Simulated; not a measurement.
# Ga47O73 at 2 levels of theory: results, times and hardware

The system is a supercell of composition Ga47O73 with a charge of +2 per cell. A run at the HSE06 level (120 atoms, 1×1×1 shifted k mesh) needed 2.1 min, on one NVIDIA GB200 GPU and 8 threads of an Arm Neoverse V2. Every run below took under five minutes.

Cell: 120 atoms, edges of 12.277, 9.142 and 11.621 Å, angles of 90°, 103.7° and 90°, 10.56 Å³ per atom. Single point with forces, populations and analysis of states, computed with an electronic-structure code. Settings: plane waves to 420 eV with PAW; a 1×1×1 shifted k mesh; spin-polarised; symmetry off. HSE06 took 2.1 min on one NVIDIA GB200 GPU and 8 threads of an Arm Neoverse V2. Result: gap 1.49 eV, largest force 1.487 eV/Å, net moment 1.00 μB.

The forces show that the atoms are well away from equilibrium.

Starting cell: 120 atoms, edges of 12.277, 9.142 and 11.621 Å, angles of 90°, 103.7° and 90°, 10.56 Å³ per atom. Its atoms' positions may differ from those above. Relaxation of the atoms, computed with an electronic-structure code. Further output: populations. Settings: plane waves to 420 eV with PAW; a 1×1×1 shifted k mesh; spin-polarised; symmetry off. PBEsol took 44 s on one NVIDIA GB200 GPU and 8 threads of an Arm Neoverse V2. Result: gap 0.33 eV, net moment 1.00 μB.

The HSE06 run was launched with `dft run in.yaml --threads 8 --pin off --max-ram 118750MiB --runs-dir r --events-out ev --progress --plain --backend cuda --devices 0, --max-vram 170GiB`.

Each time is the wall time of a single run on a shared host, where other jobs can slow it. Other jobs may have used the GPU too. The program was a development build of December 2026, and later builds may differ in speed. With spin, its times can include a search for a lower state. Gaps lie between the cell's highest filled and lowest empty level on the k mesh. Some runs may not have reached the lowest state. The results hold for the settings shown, and need not be converged.
